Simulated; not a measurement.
C5H11B9MoO3 at 6 levels of theory: results, times and hardware

C5H11B9MoO3 has 29 atoms, and is taken here with a charge of −2 and with spin multiplicity 1. A run at the CCSD(T)/def2-SVP level (324 basis functions) took 35 s, on one NVIDIA H100 GPU and 2 threads of an AMD EPYC 7R13 (Zen 3), building on an earlier run.

Neighbour distances include: Mo–C 1.93 to 2.44 Å, Mo–B 2.47 to 2.54 Å, C–O 1.18 to 1.19 Å, C–C 1.59 Å. Single points, run with an electronic-structure code. Settings: no search from other starts. Hardware for each run: one NVIDIA H100 GPU and 2 threads of an AMD EPYC 7R13 (Zen 3).

Method     Basis                      Energy (hartree)  Correlation energy (hartree)  HOMO–LUMO gap (eV)  Wall time  Notes
PBE-D4     def2-SVP (324 functions)   −713.78010        –                             3.11                2.9 s      core potential; started from an earlier run
r²SCAN-D4  def2-TZVP (633 functions)  −714.95742        –                             3.41                4.7 s      density fitting; core potential; started from an earlier run
HF         STO-3G (123 functions)     −4570.13031       –                             10.38               1.5 s
PBE0-D4    def2-SVP (324 functions)   −713.78692        –                             4.85                2.7 s      core potential; started from an earlier run
MP2        def2-TZVP (633 functions)  −713.44939        −3.13298                      –                   6.0 s      17 frozen orbitals; core potential; started from an earlier run
CCSD(T)    def2-SVP (324 functions)   −712.30189        −2.72320                      –                   35 s       17 frozen orbitals; core potential; started from an earlier run

No ratio to PBE-D4/def2-SVP is drawn for the higher levels, because of different settings or a start from an earlier run. The highest filled level lies above zero in at least one run, where the extra charge is then held only by the finite basis.

The CCSD(T)/def2-SVP run was launched with:
    dft run in.yaml --threads 2 --pin off --events-out ev --progress --plain --max-ram 22528MiB --backend cuda --devices 0, --max-vram 18GiB

Times are wall-clock times, each measured once on a shared host, where other jobs can slow it. Other jobs may have used the GPU too. The times of the program are those of a development build of December 2026. The results hold for the settings shown, and need not be converged.
